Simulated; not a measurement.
C2H8GeO: results and run times by method

C2H8GeO has 12 atoms, and is taken here as neutral and with spin multiplicity 3, which need not be its ground state. A run at the PBE0-D4/def2-TZVP level (189 basis functions) finished in 6.0 s, on 4 threads of an Arm Neoverse V1.

Neighbour distances include: Ge–O 1.81 Å, Ge–C 1.95 Å, C–O 1.41 Å, Ge–H 1.56 Å. Single points, computed with an electronic-structure code. Settings: def2-TZVP (189 functions); unrestricted; no search from other starts. Each run used 4 threads of an Arm Neoverse V1.

Method     Energy (hartree)  Wall time  Notes
PBE-D4     −2232.59445       3.8 s      started from an earlier run
r²SCAN-D4  −2232.99933       9.0 s      started from an earlier run
PBE0-D4    −2232.65173       6.0 s

No ratio to PBE-D4 is drawn for r²SCAN-D4 or PBE0-D4, because of different settings or a start from an earlier run.

The PBE0-D4 run was launched with:
    dft run in.yaml --threads 4 --pin off --events-out ev --progress --plain --max-ram 3916MiB

Times are wall-clock times, each measured once on a shared host, where other jobs can slow it. The times of the program are those of a development build of December 2026. Results belong to these settings; their convergence is not shown here.
